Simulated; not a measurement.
# YZr31O64 at 3 levels of theory: results, times and hardware

The system is a supercell of composition YZr31O64. A relaxation of the atoms at the HSE06 level (96 atoms, 1×1×1 shifted k mesh) took 4.1 min, on one NVIDIA GB200 GPU and 8 threads of an Arm Neoverse V2.

Cell: 96 atoms, edges of 10.241, 10.241 and 10.568 Å, angles of 90°, 11.55 Å³ per atom. Single points with forces, computed with an electronic-structure code. Settings: a 1×1×1 k mesh; spin-polarised; total moment held. Each run used 8 threads of an Intel Xeon Platinum 8259CL (Cascade Lake).

| Method | Basis | Gap (eV) | Largest force (eV/Å) | Net moment (μB) | Wall time | Notes |
| --- | --- | --- | --- | --- | --- | --- |
| PBE | PAW (an earlier set), 420 eV | 0.27 | 0.015 | 1.00 | 9.4 s | started from an earlier run |
| r²SCAN | PAW (an earlier set), 500 eV | 0.41 | 0.187 | 1.00 | 39 s |  |

No ratio is drawn from the two times, since the runs differ in settings.

Another structure of this composition, at the start: 96 atoms, edges of 10.256, 10.423 and 10.590 Å, angles of 90°, 99.6° and 90°, 11.63 Å³ per atom. Relaxation of the atoms, run with an electronic-structure code. Further output: populations and analysis of states. Settings: plane waves to 420 eV with PAW; a 1×1×1 shifted k mesh; spin-polarised; symmetry off. HSE06 took 4.1 min on one NVIDIA GB200 GPU and 8 threads of an Arm Neoverse V2. Result: gap 1.65 eV, net moment 1.00 μB.

At one k point in this cell, the results of HSE06 may be off.

The HSE06 run was launched with `dft run in.yaml --threads 8 --pin off --max-ram 118750MiB --runs-dir r --events-out ev --progress --plain --backend cuda --devices 0, --max-vram 170GiB`.

Each time is the wall time of a single run on a host shared with other jobs, which makes it rough. Other jobs may have used the GPU too. The times of the program are those of a development build of December 2026. With spin, its times can include a search for a lower state. Gaps lie between the cell's highest filled and lowest empty level on the k mesh. The results hold for the settings shown, and need not be converged.
